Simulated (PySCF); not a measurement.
# The cost of calculations on C5H7FSe

C5H7FSe (SMILES FC=CC1CC[Se]1) has 14 atoms, and is taken here as neutral and with spin multiplicity 1. A TDDFT calculation at the PBE0/def2-SVPD level (220 basis functions) finished in 48 s in PySCF, on 1 thread of an Arm Neoverse V1. Every run below took under a minute.

Neighbour distances: C–Se 1.99 to 2.04 Å, C–F 1.34 Å, C–C 1.32 to 1.53 Å, C–H 1.08 to 1.09 Å. TDDFT calculations with polarisability, computed with PySCF 2.14.0 (with in-house routines). Settings: def2-SVPD (220 functions); density fitting. Hardware for each run: 1 thread of an Arm Neoverse V1.
- B97-2 (3 singlets and 2 triplets; Tamm–Dancoff; continuum solvent, dichloromethane): 37 s; lowest singlet excitation 3.67 eV, HOMO–LUMO gap 4.95 eV
- PBE0 (6 singlets and 2 triplets): 48 s; lowest singlet excitation 3.57 eV, HOMO–LUMO gap 5.11 eV

No cost ratio is given, since the runs differ in settings.

Times are wall-clock times, each measured once on a shared host, where other jobs can slow it. The results hold for the settings shown, and need not be converged.
